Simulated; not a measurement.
The cost of calculations on C6H4S2

C6H4S2 (SMILES C#Cc1sccc1S) has 12 atoms, and is taken here as neutral and with spin multiplicity 1. A run at the CCSD(T)/def2-SVP level (140 basis functions) took 43 s, on 2 threads of an Arm Neoverse V2. Every run below took under a minute.

Neighbour distances: C–S 1.72 to 1.77 Å, C–C 1.22 to 1.43 Å, S–H 1.35 Å, C–H 1.07 to 1.09 Å. Single points, run with an electronic-structure code. Each one ran with 2 threads of an Arm Neoverse V2.

Method   Basis                       Energy (hartree)  Correlation energy (hartree)  HOMO–LUMO gap (eV)  Dipole (D)  Wall time  Notes
PBE0     def2-SVPD (206 functions)   −1026.39540       –                             4.91                1.72        11 s       also forces
MP2      def2-TZVPP (326 functions)  −1025.89574       −1.28108                      –                   –           17 s       16 frozen orbitals
CCSD(T)  def2-SVP (140 functions)    −1025.21005       −1.12970                      –                   –           43 s       16 frozen orbitals

No ratio to PBE0/def2-SVPD is drawn for MP2/def2-TZVPP or CCSD(T)/def2-SVP, since the runs differ in settings.

Another geometry was used too. Neighbour distances: C–S 1.72 to 1.76 Å, C–C 1.20 to 1.41 Å, S–H 1.33 Å, C–H 1.05 to 1.08 Å. Single point, run with an electronic-structure code. Settings: def2-SVP (140 functions); no search from other starts. r²SCAN-D4 took 3.6 s on 2 threads of an Arm Neoverse V2. Result: energy −1026.74198 hartree, HOMO–LUMO gap 3.51 eV.

The CCSD(T)/def2-SVP run was launched with:
    dft run input.yaml --threads 2 --pin off --max-ram 5220MiB --events-out events.jsonl --progress --plain --runs-dir runs

Each time is the wall time of a single run on a host shared with other jobs, which makes it rough. The times of the program are those of a development build of December 2026. Unless noted, its times include a search for a lower state from other starts. The results hold for the settings shown, and need not be converged.
